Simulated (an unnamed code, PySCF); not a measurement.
# The cost of calculations on C3H11PSi2

C3H11PSi2 (SMILES [SiH3]P[SiH2]C1CC1) has 17 atoms, and is taken here as neutral and with spin multiplicity 1. An NMR calculation at the PBE0/pcSseg-1 level (178 basis functions) finished in PySCF.

Neighbour distances include: Si–P 2.23 to 2.24 Å, Si–C 1.88 Å, C–C 1.49 to 1.50 Å, P–H 1.38 Å. Single points, run with the unnamed code. Each one ran with 4 threads of an Arm Neoverse V1.
- r²SCAN-D4 (def2-SVP, 151 functions; no search from other starts): 2.7 s; energy −1040.72393 hartree
- HF (STO-3G, 53 functions): 0.22 s; energy −1026.74749 hartree

No cost ratio is given, since the runs differ in settings.

Another geometry was used too. Neighbour distances include: Si–P 2.23 to 2.24 Å, Si–C 1.89 Å, C–C 1.49 to 1.50 Å, P–H 1.38 Å. NMR calculation, computed with PySCF 2.14.0 (with in-house routines). Settings: pcSseg-1 (178 functions); density fitting; PBE0. Result: mean C shielding 183.0 ppm, mean H shielding 29.53 ppm, HOMO–LUMO gap 7.46 eV.

The r²SCAN-D4/def2-SVP run was launched with `dft run input.yaml --threads 4 --pin off --max-ram 7830MiB --events-out events.jsonl --progress --plain --runs-dir runs`.

Times are wall-clock times, each measured once on a shared host, where other jobs can slow it. The unnamed code was a development build of December 2026, and later builds may differ in speed. Unless noted, its times include a search for a lower state from other starts. Results belong to these settings; their convergence is not shown here.
